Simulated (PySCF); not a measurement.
# C4H18Cl2N4Si: results and run times by method

C4H18Cl2N4Si (SMILES N.N.N.N.[SiH3]CC#CC(Cl)Cl) has 29 atoms, and is taken here as neutral and with spin multiplicity 1. An NMR calculation at the PBE0/pcSseg-1 level (298 basis functions) took 97 s in PySCF, on 1 thread of an Intel Xeon 6975P-C (Granite Rapids). Every run below took under five minutes.

Neighbour distances include: C–Cl 1.80 Å, Si–C 1.92 Å, C–C 1.20 to 1.43 Å, Si–H 1.46 to 1.47 Å. No bond of normal length joins its 5 pieces, which come within 1.92 Å. NMR calculations, computed with PySCF 2.14.0 (with in-house routines). Settings: pcSseg-1 (298 functions); density fitting. Hardware for each run: 1 thread of an Intel Xeon 6975P-C (Granite Rapids).

| Method | Mean C shielding (ppm) | Mean H shielding (ppm) | HOMO–LUMO gap (eV) | Wall time | Notes |
| --- | --- | --- | --- | --- | --- |
| KT3 | 121.6 | 29.24 | 3.84 | 1.8 min |  |
| PBE0 | 120.9 | 29.11 | 6.29 | 97 s | also field gradients |

No ratio is drawn from the two times, since the runs differ in settings.

Times are wall-clock times, each measured once on a host shared with other jobs, which makes it rough. Results belong to these settings; their convergence is not shown here.
